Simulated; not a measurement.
# What PBEsol and r²SCAN cost for Co28

The system is a slab of composition Co28. A run at the r²SCAN+rVV10 level (28 atoms, 9×9×1 k mesh) finished in 4.0 min, on one NVIDIA H100 GPU and 4 threads of an AMD EPYC 7R13 (Zen 3). Every run below took under five minutes.

Cell: 28 atoms, edges of 6.345, 6.345 and 25.996 Å, angles of 90°, 90° and 120°. Single point with forces and populations, run with an electronic-structure code. Settings: plane waves to 500 eV with PAW (an earlier set); a 9×9×1 k mesh; spin-polarised. r²SCAN+rVV10 took 4.0 min on one NVIDIA H100 GPU and 4 threads of an AMD EPYC 7R13 (Zen 3). Result: no gap, largest force 0.402 eV/Å, net moment 49.04 μB.

Another structure of this composition, at the start: 28 atoms, edges of 6.481, 6.481 and 26.158 Å, angles of 90°, 90° and 120°. Relaxation of the atoms, run with an electronic-structure code. Further output: populations. Settings: plane waves to 420 eV with PAW (an earlier set); a 6×6×1 k mesh; spin-polarised. PBEsol-D3(BJ) took 65 s on one NVIDIA H100 GPU and 4 threads of an AMD EPYC 7R13 (Zen 3). Result: no gap, net moment 46.28 μB.

Each time is the wall time of a single run on a shared host, where other jobs can slow it. Other jobs may have used the GPU too. The program was a development build of December 2026, and later builds may differ in speed. With spin, its times can include a search for a lower state. Some runs may not have reached the lowest state. The results hold for the settings shown, and need not be converged.
